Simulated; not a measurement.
# The cost of calculations on Co3Al

The system is a crystal of composition Co3Al. A relaxation of cell and atoms at the r²SCAN level (8 atoms, 8×8×8 k mesh) needed 3.1 min, on 1 thread of an Intel Xeon 6975P-C (Granite Rapids). Every run below took under five minutes.

Starting cell: 8 atoms, space group Pm-3n, edges of 4.528 Å, angles of 90°, 11.61 Å³ per atom. Relaxations of cell and atoms, computed with an electronic-structure code. Further output: populations. Settings: an 8×8×8 k mesh; spin-polarised. Hardware for each run: 1 thread of an Intel Xeon 6975P-C (Granite Rapids).
- PBE (plane waves to 420 eV with PAW): 1.7 min; relaxed volume 11.68 Å³/atom, no gap, net moment 8.53 μB
- r²SCAN (plane waves to 500 eV with PAW): 3.1 min; relaxed volume 11.56 Å³/atom, no gap, net moment 10.16 μB

No cost ratio is given, since the runs differ in settings.

The r²SCAN run was launched with `dft run input.yaml --threads 1 --pin off --max-ram 3072MiB --backend cpu --events-out ev --progress --plain --runs-dir out`.

Each time is the wall time of a single run on a shared host, where other jobs can slow it. The program was a development build of December 2026, and later builds may differ in speed. With spin, its times can include a search for a lower state. Some runs may not have reached the lowest state. Results belong to these settings; their convergence is not shown here.
